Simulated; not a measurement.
# BiO2 at 2 levels of theory: results, times and hardware

The system is a crystal of composition BiO2. A relaxation of cell and atoms at the r²SCAN level (12 atoms, 4×4×4 k mesh) took 3.5 min, on 1 thread of a virtual AMD Turin (Zen 5). Every run below took under ten minutes.

Starting cell: 12 atoms, space group Imma, edges of 6.284 Å, angles of 111°, 108.5° and 108.9°, 15.91 Å³ per atom. Relaxations of cell and atoms, computed with an electronic-structure code. Settings: no spin polarisation.
- PBE (plane waves to 420 eV with PAW; 8×8×8 mesh): 9.0 min on 1 thread of an Intel Xeon at 2.7 GHz; relaxed volume 15.89 Å³/atom, no gap
- r²SCAN (plane waves to 500 eV with PAW; 4×4×4 mesh): 3.5 min on 1 thread of a virtual AMD Turin (Zen 5); relaxed volume 15.37 Å³/atom, gap 0.19 eV

No cost ratio is given, since the runs differ in hardware and settings.

The r²SCAN run was launched with `dft run input.yaml --threads 1 --pin off --max-ram 3072MiB --backend cpu --events-out ev --progress --plain --runs-dir out`.

Each time is the wall time of a single run on a host shared with other jobs, which makes it rough. The times of the program are those of a development build of December 2026. Gaps are read on the k mesh, which can miss the band edges. The results hold for the settings shown, and need not be converged.
